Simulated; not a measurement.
# How long does PBE0 take for C2H9NSi?

C2H9NSi (SMILES C[SiH](C)N) has 13 atoms, and is taken here as neutral and with spin multiplicity 3, which need not be its ground state. A run at the PBE0/def2-TZVPD level (235 basis functions) took 14 s, on 2 threads of an Arm Neoverse V2. Every run below took under a minute.

Neighbour distances include: Si–N 1.74 Å, Si–C 1.88 to 1.89 Å, Si–H 1.49 Å, N–H 1.01 Å. Single point, run with an electronic-structure code. Settings: def2-TZVPD (235 functions); unrestricted. PBE0 took 14 s on 2 threads of an Arm Neoverse V2. Result: energy −425.49066 hartree.

Another geometry was used too. Neighbour distances include: Si–N 1.73 Å, Si–C 1.90 to 1.91 Å, Si–H 1.47 Å, N–H 1.01 Å. Single point, run with an electronic-structure code. Settings: def2-SVP (105 functions); unrestricted; no search from other starts. r²SCAN-D4 took 3.3 s on 2 threads of an Arm Neoverse V2. Result: energy −425.38184 hartree.

The PBE0/def2-TZVPD run was launched with `dft run input.yaml --threads 2 --pin off --max-ram 4350MiB --events-out events.jsonl --progress --plain --runs-dir runs`.

Each time is the wall time of a single run on a shared host, where other jobs can slow it. The program was a development build of December 2026, and later builds may differ in speed. Unless noted, its times include a search for a lower state from other starts. The results hold for the settings shown, and need not be converged.
